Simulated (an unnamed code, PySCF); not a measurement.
P4S3 at 13 levels of theory: results, times and hardware

P4S3 (SMILES s1p2sp3p1p3s2) has 7 atoms, and is taken here as neutral and with spin multiplicity 1. A run at the CCSD(T)/def2-TZVPP level (294 basis functions) needed 4.6 s in the unnamed code, on one NVIDIA H100 GPU and 2 threads of an AMD EPYC 7R13 (Zen 3).

Neighbour distances: P–S 2.09 to 2.10 Å, P–P 2.23 Å. Single points, run with the unnamed code. Each run used one NVIDIA H100 GPU and 2 threads of an AMD EPYC 7R13 (Zen 3).

Method     Basis                        Energy (hartree)  Correlation energy (hartree)  HOMO–LUMO gap (eV)  Dipole (D)  Wall time  Notes
LDA        def2-TZVPP (294 functions)   −2551.17100       –                             3.22                –           3.2 s
BLYP-D4    def2-TZVPP (294 functions)   −2560.27030       –                             3.31                –           2.6 s
B97M-V     def2-TZVPP (294 functions)   −2559.58128       –                             3.75                –           4.2 s
r²SCAN-D4  def2-TZVPP (294 functions)   −2560.06248       –                             3.60                0.14        4.2 s      also forces
HSE06-D4   def2-TZVPP (294 functions)   −2559.28389       –                             4.32                –           3.6 s
LC-ωPBE    def2-TZVPP (294 functions)   −2559.42342       –                             9.58                –           3.7 s
PBE0-D4    def2-TZVPP (294 functions)   −2559.33222       –                             5.08                –           3.3 s
PBE-QIDH   def2-TZVPP (294 functions)   −2558.70359       –                             –                   –           3.5 s      35 frozen orbitals
MP2        cc-pV(Q+d)Z (448 functions)  −2557.01008       −1.20712                      –                   –           4.0 s      35 frozen orbitals
RPA@PBE    def2-TZVPP (294 functions)   −2557.41820       −1.79359                      –                   –           3.3 s      35 frozen orbitals
CCSD(T)    def2-TZVPP (294 functions)   −2556.96529       −1.23231                      –                   –           4.6 s      35 frozen orbitals

No ratio to LDA/def2-TZVPP is drawn for the higher levels, because of different settings or a GPU on a shared host.

Another geometry was used too. Neighbour distances: P–S 2.12 to 2.13 Å, P–P 2.25 Å. NMR calculations with field gradients, run with PySCF 2.14.0 (with in-house routines). Settings: pcSseg-1 (168 functions); density fitting. Each one ran with 1 thread of an Arm Neoverse V1.

Method  HOMO–LUMO gap (eV)  Notes
B97-D   3.34                also a triplet excitation
PBE0    5.10

The CCSD(T)/def2-TZVPP run was launched with:
    dft run in.yaml --threads 2 --pin off --events-out ev --progress --plain --max-ram 22528MiB --backend cuda --devices 0, --max-vram 18GiB

Each time is the wall time of a single run on a host shared with other jobs, which makes it rough. Other jobs may have used the GPU too. The times of the unnamed code are those of a development build of December 2026. Unless noted, its times include a search for a lower state from other starts. The results hold for the settings shown, and need not be converged.
